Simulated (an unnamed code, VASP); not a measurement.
# Timings for Cs4Pb2Sn2Br12: PBEsol and HSE06

The system is an interface cell of composition Cs4Pb2Sn2Br12. A run at the HSE06 level (20 atoms, 4×4×1 k mesh) needed 16 s in the unnamed code, on one NVIDIA GB200 GPU and 8 threads of an Arm Neoverse V2.

Cell: 20 atoms, edges of 5.882, 5.882 and 23.252 Å, angles of 90°. Single point with forces, populations and analysis of states, computed with the unnamed code. Settings: plane waves to 420 eV with PAW; a 4×4×1 k mesh; no spin polarisation. HSE06 took 16 s on one NVIDIA GB200 GPU and 8 threads of an Arm Neoverse V2. Result: gap 1.27 eV, largest force 0.010 eV/Å.

The cell is the same as above. Single point with forces and stress, run with VASP 6.6.1. Settings: plane waves to 400 eV with PAW (Br, Cs_sv, Pb_d, Sn_d); a 5×5×1 k mesh; no spin polarisation; PBEsol. Result: gap 1.51 eV, largest force 0.006 eV/Å.

The HSE06 run was launched with `dft run in.yaml --threads 8 --pin off --max-ram 118750MiB --runs-dir r --events-out ev --progress --plain --backend cuda --devices 0, --max-vram 170GiB`.

Each time is the wall time of a single run on a host shared with other jobs, which makes it rough. Other jobs may have used the GPU too. The unnamed code was a development build of December 2026, and later builds may differ in speed. Gaps lie between the cell's highest filled and lowest empty level on the k mesh. The results hold for the settings shown, and need not be converged.
